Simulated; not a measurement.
# How long does PBE0 take for CaAl?

CaAl has 2 atoms, and is taken here with a charge of +1 and with spin multiplicity 3, which need not be its ground state. A run at the PBE0-D4/def2-SVP level (42 basis functions) finished in 10 s, on 2 threads of an Intel Xeon at 2.5 GHz (Skylake/Cascade Lake). Every run below took under a minute.

Neighbour distances: Ca–Al 2.99 Å. Single points, run with an electronic-structure code. Settings: unrestricted. Each one ran with 2 threads of an Intel Xeon at 2.5 GHz (Skylake/Cascade Lake).

| Method | Basis | Energy (hartree) | Wall time | Notes |
| --- | --- | --- | --- | --- |
| LDA | def2-TZVPP | −916.83562 | 13 s |  |
| PBE-D4 | def2-TZVPP | −919.37946 | 22 s |  |
| r²SCAN-D4 | def2-TZVPP | −919.66518 | 33 s |  |
| B3LYP-D4 | def2-TZVPP | −919.77258 | 16 s |  |
| PBE0-D4 | def2-SVP (42 functions) | −919.27109 | 10 s |  |
| ωB97M-V | def2-TZVPP | −919.67650 | 29 s |  |
| B2PLYP | def2-TZVPP | −919.46025 | 16 s | 10 frozen orbitals |

No ratio to PBE-D4/def2-TZVPP is drawn for the higher levels, because of different settings or searches for a lower state.

The PBE0-D4/def2-SVP run was launched with `dft run input.yaml --threads 2 --pin off --max-ram 5120MiB --backend cpu --events-out ev --progress --plain --runs-dir out`.

Each time is the wall time of a single run on a shared host, where other jobs can slow it. The times of the program are those of a development build of December 2026. Unless noted, its times include a search for a lower state from other starts. Results belong to these settings; their convergence is not shown here.
